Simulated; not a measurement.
# CHGaO at 12 levels of theory: results, times and hardware

CHGaO has 4 atoms, and is taken here as neutral and with spin multiplicity 5, which need not be its ground state. A run at the CCSDT(Q)/cc-pVDZ level (60 basis functions) finished in 2.0 min, on 1 thread of an Arm Neoverse V1.

Neighbour distances: Ga–C 1.93 Å, C–O 1.15 Å, Ga–H 1.56 Å. Single points, run with an electronic-structure code. Settings: cc-pVDZ (60 functions); unrestricted. Each one ran with 1 thread of an Arm Neoverse V1.

| Method | Energy (hartree) | Correlation energy (hartree) | Dipole (D) | Wall time | Notes |
| --- | --- | --- | --- | --- | --- |
| PBE | −2038.03006 | – | – | 11 s |  |
| B97M-V | −2038.03487 | – | – | 52 s |  |
| r²SCAN | −2038.37901 | – | 3.08 | 29 s | also forces |
| HF | −2036.26103 | – | – | 3.7 s |  |
| B3LYP | −2038.48456 | – | – | 3.9 s |  |
| PBE0 | −2038.06112 | – | 3.46 | 4.5 s | also forces |
| ωB97X-V | −2038.20108 | – | – | 14 s |  |
| B2PLYP | −2037.91425 | – | – | 11 s | 16 frozen orbitals |
| MP2 | −2036.59344 | −0.33240 | – | 11 s | 11 frozen orbitals |
| RPA@PBE | −2036.74039 | −0.54861 | – | 15 s | 16 frozen orbitals |
| CCSD(T) | −2036.60572 | −0.34469 | – | 38 s | 16 frozen orbitals; also forces |
| CCSDT(Q) | −2036.60934 | −0.34830 | – | 2.0 min | 16 frozen orbitals |

No ratio to PBE is drawn for the higher levels, because of different settings or searches for a lower state. CCSDT(Q) lies 3.62 millihartree below CCSD(T). The T1 diagnostic reaches 0.047, so coupled cluster is less dependable here than usual.

The CCSDT(Q) run was launched with `dft run in.yaml --threads 1 --pin off --events-out ev --progress --plain --max-ram 2393MiB`.

Times are wall-clock times, each measured once on a host shared with other jobs, which makes it rough. The times of the program are those of a development build of December 2026. Unless noted, its times include a search for a lower state from other starts. The results hold for the settings shown, and need not be converged.
